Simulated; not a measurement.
# B9As9: results and run times by method

B9As9 has 18 atoms, and is taken here with a charge of +1 and with spin multiplicity 2. A run at the PBE0-D4/def2-TZVP level (711 basis functions) needed 30 s, on one NVIDIA H100 GPU and 2 threads of an AMD EPYC 7R13 (Zen 3). Every run below took under a minute.

Neighbour distances: As–As 2.49 to 2.65 Å, B–As 1.87 to 2.37 Å, B–B 1.64 to 1.90 Å. Single points, computed with an electronic-structure code. Settings: def2-TZVP (711 functions); unrestricted; no search from other starts; density fitting. Hardware for each run: one NVIDIA H100 GPU and 2 threads of an AMD EPYC 7R13 (Zen 3).
- PBE-D4 (started from an earlier run): 29 s; energy −20343.23329 hartree
- HF (started from an earlier run): 32 s; energy −20329.70814 hartree
- PBE0-D4: 30 s; energy −20343.80482 hartree

No ratio to PBE-D4 is drawn for PBE0-D4, since the runs differ in settings. A busy host probably lengthened the runs of PBE-D4, HF and PBE0-D4.

The PBE0-D4 run was launched with `dft run in.yaml --threads 2 --pin off --events-out ev --progress --plain --max-ram 32768MiB --backend cuda --devices 0, --max-vram 18GiB`.

Times are wall-clock times, each measured once on a host shared with other jobs, which makes it rough. Other jobs may have used the GPU too. The program was a development build of December 2026, and later builds may differ in speed. The results hold for the settings shown, and need not be converged.
